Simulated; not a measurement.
What PBEsol and HSE06 cost for TaZn63Se64

The system is a supercell of composition TaZn63Se64 with a charge of +1 per cell. A run at the HSE06 level (128 atoms, 1×1×1 shifted k mesh) needed 8.5 min, on one NVIDIA GB300 GPU and 8 threads of an Arm Neoverse V2. Every run below took under ten minutes.

Cell: 128 atoms, edges of 15.934 Å, angles of 60°, 22.35 Å³ per atom. Single point with forces, populations and analysis of states, computed with an electronic-structure code. Settings: plane waves to 420 eV with PAW; a 1×1×1 shifted k mesh; no spin polarisation; symmetry off. HSE06 took 8.5 min on one NVIDIA GB300 GPU and 8 threads of an Arm Neoverse V2. Result: gap 1.04 eV, largest force 0.211 eV/Å.

Starting cell: 128 atoms, edges of 15.934 Å, angles of 60°, 22.35 Å³ per atom. Its atoms' positions may differ from those above. Relaxation of the atoms, run with an electronic-structure code. Further output: populations. Settings: plane waves to 420 eV with PAW; a 1×1×1 shifted k mesh; no spin polarisation; symmetry off. PBEsol took 38 s on one NVIDIA GB300 GPU and 8 threads of an Arm Neoverse V2. Result: no gap.

The HSE06 run was launched with:
    dft run in.yaml --threads 8 --pin off --max-ram 118750MiB --runs-dir r --events-out ev --progress --plain --backend cuda --devices 0,

Times are wall-clock times, each measured once on a host shared with other jobs, which makes it rough. Other jobs may have used the GPU too. The times of the program are those of a development build of December 2026. Gaps lie between the cell's highest filled and lowest empty level on the k mesh. The 1×1×1 mesh is coarse, and a denser one would cost more. The results hold for the settings shown, and need not be converged.
